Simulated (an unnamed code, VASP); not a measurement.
# Si3: results and run times by method

The system is a slab of composition Si3. A run at the r²SCAN-D3(BJ) level (3 atoms, 9×9×1 k mesh) needed 4.8 min in VASP, with 1 MPI rank on an AMD EPYC (Zen 5).

Cell: 3 atoms, edges of 2.638, 4.307 and 18.487 Å, angles of 90°. Single point with forces and stress, run with the unnamed code. Settings: all-electron LAPW; a 15×10×1 k mesh; no spin polarisation; LDA. Result: no gap.

Another structure of this composition: 3 atoms, edges of 3.848, 3.848 and 15.971 Å, angles of 90°, 90° and 120°. Single point with forces, stress, populations and fields on a grid, computed with VASP 6.6.1. Settings: plane waves to 440 eV with PAW (Si); a 9×9×1 k mesh; spin-polarised. r²SCAN-D3(BJ) took 4.8 min with 1 MPI rank on an AMD EPYC (Zen 5). Result: no gap, largest force 0.850 eV/Å.

The forces show that the atoms are well away from equilibrium. The time of r²SCAN-D3(BJ) includes a first step with PBE, which took 83 s.

Each step of the r²SCAN-D3(BJ) run was launched with `mpirun -np 1 vasp_std > vasp.out`.

Each time is the wall time of a single run on a host shared with other jobs, which makes it rough. The unnamed code was a development build of December 2026. Results belong to these settings; their convergence is not shown here.
